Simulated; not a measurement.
# The cost of calculations on Ca31F64

The system is a supercell of composition Ca31F64. A run at the HSE06 level (95 atoms, 1×1×1 shifted k mesh) finished in 36 s, on one NVIDIA GB200 GPU and 8 threads of an Arm Neoverse V2. Every run below took under a minute.

Cell: 95 atoms, edges of 10.843 Å, angles of 90°, 13.42 Å³ per atom. Single point with forces, populations and analysis of states, computed with an electronic-structure code. Settings: plane waves to 420 eV with PAW; a 1×1×1 shifted k mesh; no spin polarisation; symmetry off. HSE06 took 36 s on one NVIDIA GB200 GPU and 8 threads of an Arm Neoverse V2. Result: gap 0.32 eV, largest force 0.152 eV/Å.

Starting cell: 95 atoms, edges of 10.843 Å, angles of 90°, 13.42 Å³ per atom. Its atoms' positions may differ from those above. Relaxation of the atoms, run with an electronic-structure code. Further output: populations. Settings: plane waves to 420 eV with PAW; a 1×1×1 shifted k mesh; spin-polarised; symmetry off. PBEsol took 16 s on one NVIDIA GB300 GPU and 8 threads of an Arm Neoverse V2. Result: no gap, net moment 2.00 μB.

The HSE06 run was launched with `dft run in.yaml --threads 8 --pin off --max-ram 118750MiB --runs-dir r --events-out ev --progress --plain --backend cuda --devices 0, --max-vram 170GiB`.

Times are wall-clock times, each measured once on a shared host, where other jobs can slow it. Other jobs may have used the GPU too. The times of the program are those of a development build of December 2026. With spin, its times can include a search for a lower state. Gaps lie between the cell's highest filled and lowest empty level on the k mesh. The 1×1×1 mesh is coarse, and a denser one would cost more. The results hold for the settings shown, and need not be converged.
